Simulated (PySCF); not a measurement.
The cost of calculations on C2H7BF2OSi

C2H7BF2OSi (SMILES COC[SiH2]B(F)F) has 14 atoms, and is taken here as neutral and with spin multiplicity 1. A TDDFT calculation at the PBE0/def2-SVPD level (209 basis functions) finished in 23 s in PySCF, on 1 thread of an AMD EPYC 9R14 (Zen 4).

Neighbour distances include: Si–C 1.91 Å, B–Si 1.99 Å, C–O 1.40 to 1.42 Å, B–F 1.32 Å. TDDFT calculations with polarisability, run with PySCF 2.14.0 (with in-house routines). Settings: density fitting.

Method  Basis                      Lowest singlet excitation (eV)  HOMO–LUMO gap (eV)  Wall time  Hardware                         Notes
PW91    6-31G (81 functions)       3.92                            3.89                7.1 s      1 thread, Arm Neoverse V1        1 singlet and 2 triplets; continuum solvent, water
PBE0    def2-SVPD (209 functions)  5.55                            6.69                23 s       1 thread, AMD EPYC 9R14 (Zen 4)  6 singlets and 2 triplets; also fields on a grid

No cost ratio is given, since the runs differ in hardware and settings.

Each time is the wall time of a single run on a shared host, where other jobs can slow it. The results hold for the settings shown, and need not be converged.
